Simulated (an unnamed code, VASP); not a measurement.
# The cost of calculations on TlCl

The system is a crystal of composition TlCl. A run at the G₀W₀@PBE level (2 atoms, 4×4×4 k mesh) took 36 s in the unnamed code, on one NVIDIA H100 GPU and 2 threads of an AMD EPYC 7R13 (Zen 3).

Cell: 2 atoms, space group F-43m, edges of 5.038 Å, angles of 60°, 45.21 Å³ per atom. Single points, run with the unnamed code. Settings: no spin polarisation.

| Method | Basis | k mesh | Gap (eV) | Pressure (GPa) | Wall time | Hardware | Notes |
| --- | --- | --- | --- | --- | --- | --- | --- |
| PBE | PAW, 420 eV | 4×4×4 | 3.20 | 0.5 | 0.55 s | 4 threads, Arm Neoverse V1 | also forces and stress |
| r²SCAN | PAW, 500 eV | 6×6×6 | 3.54 | 0.0 | 3.3 s | 2 threads, Arm Neoverse V2 | also forces, stress and bands on a path |
| HF | PAW, 420 eV | 4×4×4 | 9.14 | 2.8 | 40 s | 2 threads, Arm Neoverse V2 | also forces, stress and bands on a path |
| HSE06 | PAW, 420 eV | 4×4×4 | 4.03 | 0.4 | 9.3 s | 4 threads, Arm Neoverse V1 | also forces and stress |
| PBE0 | PAW, 420 eV | 4×4×4 | 4.74 | 0.4 | 32 s | 2 threads, Arm Neoverse V2 | also forces, stress and bands on a path |
| G₀W₀@LDA | PAW, 420 eV | 4×4×4 | 4.88 | – | 2.4 min | 2 threads, Arm Neoverse V2 | 340 empty bands; screening to 140 eV; contour deformation |
| G₀W₀@PBE | PAW, 420 eV | 4×4×4 | 5.08 | – | 36 s | 1 × NVIDIA H100 + 2 threads, AMD EPYC 7R13 (Zen 3) | 962 empty bands; screening to 260 eV; contour deformation |
| G₀W₀@PBE0 | PAW, 420 eV | 4×4×4 | 5.72 | – | 64 s | 1 × NVIDIA H100 + 2 threads, AMD EPYC 7R13 (Zen 3) | 495 empty bands; screening to 180 eV; contour deformation |

No ratio to PBE is drawn for the higher levels, because of different hardware or settings or a very short run. From PBE to HSE06 the gap goes from 3.20 to 4.03 eV. The 4.88 eV of G₀W₀@LDA is a quasiparticle gap; its starting point has 2.98 eV.

The starting cell is the same as above. Relaxation of cell and atoms, computed with VASP 6.6.1. Settings: plane waves to 500 eV with PAW (Cl, Tl_d); a 4×4×4 k mesh; no spin polarisation. HSE06 result: relaxed volume 46.47 Å³/atom, gap 4.10 eV.

HSE06 includes a first relaxation with PBE.

Starting cell: 2 atoms, space group F-43m, edges of 5.094 Å, angles of 60°, 46.73 Å³ per atom. Relaxations of cell and atoms, run with the unnamed code. Settings: a 6×6×6 k mesh; no spin polarisation. Each run used 2 threads of an Arm Neoverse V2.

| Method | Basis | Relaxed volume (Å³/atom) | Gap (eV) | Wall time |
| --- | --- | --- | --- | --- |
| PBEsol | PAW, 420 eV | 43.43 | 3.09 | 5.0 s |
| r²SCAN | PAW, 500 eV | 45.21 | 3.54 | 9.3 s |

No ratio is drawn from the two times, since the runs differ in settings.

The r²SCAN (relaxation) run was launched with `dft run input.yaml --threads 2 --pin off --max-ram 2211MiB --backend cpu --events-out ev --progress --plain --runs-dir out`.

Times are wall-clock times, each measured once on a shared host, where other jobs can slow it. Other jobs may have used the GPU too. The times of the unnamed code are those of a development build of December 2026. Gaps are read on the k mesh, which can miss the band edges. The results hold for the settings shown, and need not be converged.
